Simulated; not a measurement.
# What PBE and CCSD(T) cost for C2H2ClSi

C2H2ClSi (SMILES Cl[SiH]1[C-]=C1) has 6 atoms, and is taken here with a charge of −1 and with spin multiplicity 1. A run at the CCSD(T)/def2-TZVPPD level (207 basis functions) finished in 87 s, on 2 threads of an Intel Xeon Platinum 8175M (Skylake).

Neighbour distances include: Si–Cl 2.14 Å, Si–C 1.76 to 1.87 Å, C–C 1.36 Å, Si–H 1.49 Å. Single points, computed with an electronic-structure code. Settings: def2-TZVPPD (207 functions). Hardware for each run: 2 threads of an Intel Xeon Platinum 8175M (Skylake).
- PBE-D4: 4.7 s; energy −826.70175 hartree
- r²SCAN-D4: 7.5 s; energy −827.02995 hartree
- B3LYP-D4: 7.0 s; energy −827.17636 hartree
- PBE0-D4: 7.0 s; energy −826.76609 hartree, HOMO–LUMO gap 3.64 eV
- ωB97M-V: 18 s; energy −827.06020 hartree
- CCSD(T) (12 frozen orbitals): 87 s; energy −826.02372 hartree, correlation energy −0.69905 hartree

On like hardware and at like settings, r²SCAN-D4 took about 1.6 times as long as PBE-D4, ωB97M-V about 3.9 times and CCSD(T) about 19 times.

The CCSD(T) run was launched with `dft run in.yaml --threads 2 --pin off --events-out ev --progress --plain --max-ram 4352MiB`.

Times are wall-clock times, each measured once on a host shared with other jobs, which makes it rough. The times of the program are those of a development build of December 2026. Unless noted, its times include a search for a lower state from other starts. Results belong to these settings; their convergence is not shown here.
